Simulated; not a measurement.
# Timings for C8H17AsCuNO: PBE and PBE0

C8H17AsCuNO has 29 atoms, and is taken here with a charge of +1 and with spin multiplicity 2. A run at the PBE0-D4/def2-SVP level (288 basis functions) took 70 s, on 4 threads of an Arm Neoverse V2. Every run below took under five minutes.

Neighbour distances include: Cu–As 2.26 Å, C–As 1.97 Å, Cu–O 2.02 Å, Cu–N 1.90 Å. Single points, computed with an electronic-structure code. Settings: def2-SVP (288 functions); unrestricted; no search from other starts. Hardware for each run: 4 threads of an Arm Neoverse V2.

| Method | Energy (hartree) | Wall time | Notes |
| --- | --- | --- | --- |
| PBE-D4 | −4319.33455 | 17 s | started from an earlier run |
| PBE0-D4 | −4319.43951 | 70 s |  |

No cost ratio is given, since the runs differ in settings.

The PBE0-D4 run was launched with `dft run in.yaml --threads 4 --pin off --events-out ev --progress --plain --max-ram 6963MiB`.

Each time is the wall time of a single run on a host shared with other jobs, which makes it rough. The times of the program are those of a development build of December 2026. Results belong to these settings; their convergence is not shown here.
